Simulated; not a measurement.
# How long does r²SCAN take for MgCu2SnTe4?

The system is a crystal of composition MgCu2SnTe4. A run at the r²SCAN level (8 atoms, 6×6×6 k mesh) took 64 s, on 2 threads of an Arm Neoverse V1.

Cell: 8 atoms, space group I-42m, edges of 7.589 Å, angles of 131.5°, 131.5° and 71°, 29.98 Å³ per atom. Single points with forces and stress, run with an electronic-structure code. Settings: a 6×6×6 k mesh; no spin polarisation. Hardware for each run: 2 threads of an Arm Neoverse V1.

| Method | Basis | Gap (eV) | Pressure (GPa) | Largest force (eV/Å) | Wall time | Notes |
| --- | --- | --- | --- | --- | --- | --- |
| PBE | PAW, 420 eV | 0.10 | 1.3 | 0.125 | 39 s | also bands on a path |
| r²SCAN | PAW, 500 eV | 0.38 | 0.0 | 0.003 | 64 s |  |

No ratio is drawn from the two times, since the runs differ in settings.

The r²SCAN run was launched with `dft run input.yaml --threads 2 --pin off --max-ram 3686MiB --backend cpu --events-out ev --progress --plain --runs-dir out`.

Each time is the wall time of a single run on a shared host, where other jobs can slow it. The program was a development build of December 2026, and later builds may differ in speed. Gaps are read on the k mesh, which can miss the band edges. The results hold for the settings shown, and need not be converged.
